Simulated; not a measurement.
# In10N9H26: results and run times by method

In10N9H26 has 45 atoms, and is taken here with a charge of −1 and with spin multiplicity 1. A run at the RPA@PBE/def2-SVP level (516 basis functions) took 13 s, on one NVIDIA H100 GPU and 2 threads of an AMD EPYC 7R13 (Zen 3), building on an earlier run. Every run below took under a minute.

Neighbour distances: In–In 3.42 to 3.54 Å, In–N 2.13 to 2.28 Å, In–H 1.74 to 1.75 Å, N–H 1.02 to 1.03 Å. Single points, run with an electronic-structure code. Settings: def2-SVP (516 functions); no search from other starts; core potential; started from an earlier run. Each one ran with one NVIDIA H100 GPU and 2 threads of an AMD EPYC 7R13 (Zen 3).

| Method | Energy (hartree) | Correlation energy (hartree) | HOMO–LUMO gap (eV) | Wall time | Notes |
| --- | --- | --- | --- | --- | --- |
| BLYP-D4 | −2409.12473 | – | 3.81 | 3.4 s | density fitting |
| PBE-D4 | −2409.13676 | – | 3.86 | 6.5 s | density fitting; also forces |
| r²SCAN-D4 | −2410.16802 | – | 4.30 | 5.5 s | density fitting |
| PBE0-D4 | −2409.18376 | – | 5.83 | 6.0 s | density fitting |
| ωB97X-V | −2409.39456 | – | 9.95 | 9.0 s | density fitting |
| PBE-QIDH | −2406.18741 | – | – | 17 s | 49 frozen orbitals; density fitting; also forces |
| MP2 | −2399.76809 | −2.62685 | – | 8.5 s | 49 frozen orbitals |
| RPA@PBE | −2401.15815 | −4.34982 | – | 13 s | 49 frozen orbitals |

No ratio to PBE-D4 is drawn for the higher levels, because of different settings or a start from an earlier run.

The RPA@PBE run was launched with `dft run in.yaml --threads 2 --pin off --events-out ev --progress --plain --max-ram 31744MiB --backend cuda --devices 0, --max-vram 18GiB`.

Each time is the wall time of a single run on a shared host, where other jobs can slow it. Other jobs may have used the GPU too. The program was a development build of December 2026, and later builds may differ in speed. Results belong to these settings; their convergence is not shown here.
